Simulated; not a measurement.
# How long does MP2 take for NaSiOClF?

NaSiOClF has 5 atoms, and is taken here as neutral and with spin multiplicity 2. A run at the MP2/def2-TZVPP level (178 basis functions) finished in 28 s, on 1 thread of an Intel Xeon at 2.5 GHz (Skylake/Cascade Lake). Every run below took under a minute.

Neighbour distances include: Si–Cl 2.23 Å, Na–Cl 2.70 Å, Na–Si 2.96 Å, Si–F 1.63 Å. Single points, run with an electronic-structure code. Settings: unrestricted. Each one ran with 1 thread of an Intel Xeon at 2.5 GHz (Skylake/Cascade Lake).

| Method | Basis | Energy (hartree) | Correlation energy (hartree) | Dipole (D) | Wall time | Notes |
| --- | --- | --- | --- | --- | --- | --- |
| PBE0 | def2-TZVPD (204 functions) | −1086.78715 | – | 7.03 | 49 s | also forces |
| MP2 | def2-TZVPP (178 functions) | −1085.82144 | −0.94576 | – | 28 s | 13 frozen orbitals |
| CCSD(T) | def2-SVP (79 functions) | −1084.93717 | −0.61571 | – | 46 s | 13 frozen orbitals |

No ratio to PBE0/def2-TZVPD is drawn for MP2/def2-TZVPP or CCSD(T)/def2-SVP, since the runs differ in settings.

Another geometry was used too. Neighbour distances include: Si–Cl 2.07 Å, Na–Cl 2.66 Å, Na–Si 2.74 Å, Si–F 1.62 Å. Single point, computed with an electronic-structure code. Settings: def2-SVP (79 functions); unrestricted; no search from other starts. r²SCAN-D4 took 18 s on 1 thread of an Intel Xeon at 2.5 GHz (Skylake/Cascade Lake). Result: energy −1086.61750 hartree.

A busy host probably lengthened the run of r²SCAN-D4.

The MP2/def2-TZVPP run was launched with `dft run input.yaml --threads 1 --pin off --max-ram 2610MiB --events-out events.jsonl --progress --plain --runs-dir runs`.

Each time is the wall time of a single run on a host shared with other jobs, which makes it rough. The times of the program are those of a development build of December 2026. Unless noted, its times include a search for a lower state from other starts. Results belong to these settings; their convergence is not shown here.
